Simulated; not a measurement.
# Timings for KInSiH4OCl: HF and r²SCAN

KInSiH4OCl has 9 atoms, and is taken here with a charge of +1 and with spin multiplicity 1. A run at the r²SCAN-D4/def2-SVP level (120 basis functions) took 3.3 s, on 2 threads of an Arm Neoverse V2. Every run below took under ten seconds.

Neighbour distances include: K–In 4.21 Å, In–O 2.23 Å, K–Cl 2.83 Å, K–Si 3.12 Å. Single points, run with an electronic-structure code. Each one ran with 2 threads of an Arm Neoverse V2.

| Method | Basis | Energy (hartree) | Wall time | Notes |
| --- | --- | --- | --- | --- |
| r²SCAN-D4 | def2-SVP (120 functions) | −1616.87603 | 3.3 s | no search from other starts; core potential |
| HF | STO-3G (67 functions) | −7092.27627 | 0.62 s |  |

No ratio is drawn from the two times, since the runs differ in settings.

The r²SCAN-D4/def2-SVP run was launched with `dft run input.yaml --threads 2 --pin off --max-ram 4350MiB --events-out events.jsonl --progress --plain --runs-dir runs`.

Each time is the wall time of a single run on a shared host, where other jobs can slow it. The times of the program are those of a development build of December 2026. Unless noted, its times include a search for a lower state from other starts. Results belong to these settings; their convergence is not shown here.
